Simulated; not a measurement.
# The cost of calculations on CH3GaS

CH3GaS has 6 atoms, and is taken here with a charge of +1 and with spin multiplicity 2. A run at the CCSD(T)/def2-SVP level (79 basis functions) took 15 s, on 1 thread of an Intel Xeon Platinum 8259CL (Cascade Lake). Every run below took under a minute.

Neighbour distances: Ga–C 2.40 Å, C–S 1.74 Å, S–H 1.35 Å, C–H 1.09 Å. Single points, run with an electronic-structure code. Settings: unrestricted. Hardware for each run: 1 thread of an Intel Xeon Platinum 8259CL (Cascade Lake).

| Method | Basis | Energy (hartree) | Correlation energy (hartree) | Wall time | Notes |
| --- | --- | --- | --- | --- | --- |
| MP2 | def2-TZVPP (163 functions) | −2360.67997 | −0.51413 | 15 s | 15 frozen orbitals |
| CCSD(T) | def2-SVP (79 functions) | −2360.21570 | −0.48564 | 15 s | 15 frozen orbitals |

No ratio is drawn from the two times, since the runs differ in settings.

The CCSD(T)/def2-SVP run was launched with `dft run input.yaml --threads 1 --pin off --max-ram 2610MiB --events-out events.jsonl --progress --plain --runs-dir runs`.

Times are wall-clock times, each measured once on a host shared with other jobs, which makes it rough. The program was a development build of December 2026, and later builds may differ in speed. Unless noted, its times include a search for a lower state from other starts. The results hold for the settings shown, and need not be converged.
